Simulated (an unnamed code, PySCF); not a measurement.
# C12H10O: results and run times by method

C12H10O (SMILES c1ccc(Oc2ccccc2)cc1) has 23 atoms, and is taken here as neutral and with spin multiplicity 1. An NMR calculation at the PBE0/pcSseg-2 level (608 basis functions) finished in 37 s in PySCF, on 2 threads of an Arm Neoverse V2.

Neighbour distances: C–O 1.36 Å, C–C 1.39 to 1.40 Å, C–H 1.09 Å. NMR calculations, computed with PySCF 2.14.0 (with in-house routines). Settings: pcSseg-2 (608 functions); density fitting. Each one ran with 2 threads of an Arm Neoverse V2.

| Method | Mean C shielding (ppm) | Mean H shielding (ppm) | HOMO–LUMO gap (eV) | Wall time |
| --- | --- | --- | --- | --- |
| KT3 | 53.9 | 24.24 | 4.02 | 22 s |
| PBE0 | 45.1 | 23.84 | 5.81 | 37 s |

No ratio is drawn from the two times, since the runs differ in settings.

Another geometry was used too. Neighbour distances: C–O 1.37 Å, C–C 1.39 to 1.40 Å, C–H 1.08 to 1.09 Å. Single point, computed with the unnamed code. Settings: cc-pvqz, MP2. Result: energy −537.55768 hartree.

The MP2/cc-pvqz run was launched with `dft run input.yaml --threads 32 --backend cpu --events-out ev --progress --plain --runs-dir out`.

Times are wall-clock times, each measured once, in some cases on a host shared with other jobs. The unnamed code was a development build of December 2026. The results hold for the settings shown, and need not be converged.
